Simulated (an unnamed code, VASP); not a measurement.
# What r²SCAN cost for Pb2H2

The system is a slab of composition Pb2H2. A relaxation of the atoms and part of the cell at the r²SCAN level (4 atoms, 11×11×1 k mesh) finished in 4.6 min in the unnamed code, on 2 threads of an Arm Neoverse V1.

Starting cell: 4 atoms, edges of 2.797, 2.797 and 22.000 Å, angles of 90°. Relaxation of the atoms and part of the cell, computed with the unnamed code. Settings: plane waves to 500 eV with PAW; an 11×11×1 k mesh; no spin polarisation. r²SCAN took 4.6 min on 2 threads of an Arm Neoverse V1. Result: no gap.

Another structure of this composition: 4 atoms, edges of 5.043, 5.043 and 17.040 Å, angles of 90°, 90° and 120°. Single point with forces and stress, computed with VASP 6.6.1. Settings: plane waves to 520 eV with PAW (H, Pb_d); a 6×6×1 k mesh; no spin polarisation; PBE. Result: no gap, largest force 0.006 eV/Å.

The r²SCAN run was launched with `dft run input.yaml --threads 2 --pin off --max-ram 5120MiB --backend cpu --events-out ev --progress --plain --runs-dir out`.

Each time is the wall time of a single run on a shared host, where other jobs can slow it. The times of the unnamed code are those of a development build of December 2026. Results belong to these settings; their convergence is not shown here.
